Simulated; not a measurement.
# Timings for BSi2H7O2: LDA, CCSD(T) and more

BSi2H7O2 (SMILES [SiH3]OBO[SiH3]) has 12 atoms, and is taken here as neutral and with spin multiplicity 1. A run at the CCSD(T)/def2-TZVPP level (275 basis functions) finished in 3.1 min, on 4 threads of an Arm Neoverse V2.

Neighbour distances: Si–O 1.65 to 1.66 Å, B–O 1.35 to 1.36 Å, Si–H 1.48 to 1.49 Å, B–H 1.20 Å. Single points, run with an electronic-structure code. Hardware for each run: 4 threads of an Arm Neoverse V2.

| Method | Basis | Energy (hartree) | Correlation energy (hartree) | HOMO–LUMO gap (eV) | Dipole (D) | Wall time | Notes |
| --- | --- | --- | --- | --- | --- | --- | --- |
| LDA | def2-TZVPP (275 functions) | −755.01586 | – | 6.61 | – | 1.3 s |  |
| revPBE-D4 | def2-TZVPP (275 functions) | −758.58360 | – | 6.88 | – | 2.3 s |  |
| B97M-V | def2-TZVPP (275 functions) | −758.57077 | – | 7.42 | – | 10 s |  |
| r²SCAN-D4 | def2-TZVPP (275 functions) | −758.60805 | – | 7.61 | 0.87 | 4.8 s | also forces |
| HSE06-D4 | def2-TZVPP (275 functions) | −758.28546 | – | 8.32 | – | 3.6 s |  |
| PBE0-D4 | def2-TZVPP (275 functions) | −758.30831 | – | 9.10 | – | 3.2 s |  |
| r²SCAN0-D4 | def2-TZVPP (275 functions) | −758.58056 | – | 9.62 | – | 5.5 s |  |
| PBE-QIDH | def2-TZVPP (275 functions) | −758.11515 | – | – | – | 6.0 s | 13 frozen orbitals |
| MP2 | def2-QZVPP (521 functions) | −757.54764 | −0.87748 | – | – | 24 s | 13 frozen orbitals |
| RPA@PBE | def2-TZVPP (275 functions) | −757.96295 | −1.39245 | – | – | 6.0 s | 13 frozen orbitals |
| CCSD(T) | def2-TZVPP (275 functions) | −757.53620 | −0.89392 | – | – | 3.1 min | 13 frozen orbitals |

With matching settings and hardware, PBE-QIDH/def2-TZVPP took about 4.6 times as long as LDA/def2-TZVPP, RPA@PBE/def2-TZVPP about 4.6 times and CCSD(T)/def2-TZVPP about 140 times. No ratio to LDA/def2-TZVPP is drawn for r²SCAN-D4/def2-TZVPP or MP2/def2-QZVPP, since the runs differ in settings.

The CCSD(T)/def2-TZVPP run was launched with `dft run in.yaml --threads 4 --pin off --events-out ev --progress --plain --max-ram 10444MiB`.

Each time is the wall time of a single run on a shared host, where other jobs can slow it. The program was a development build of December 2026, and later builds may differ in speed. Unless noted, its times include a search for a lower state from other starts. Results belong to these settings; their convergence is not shown here.
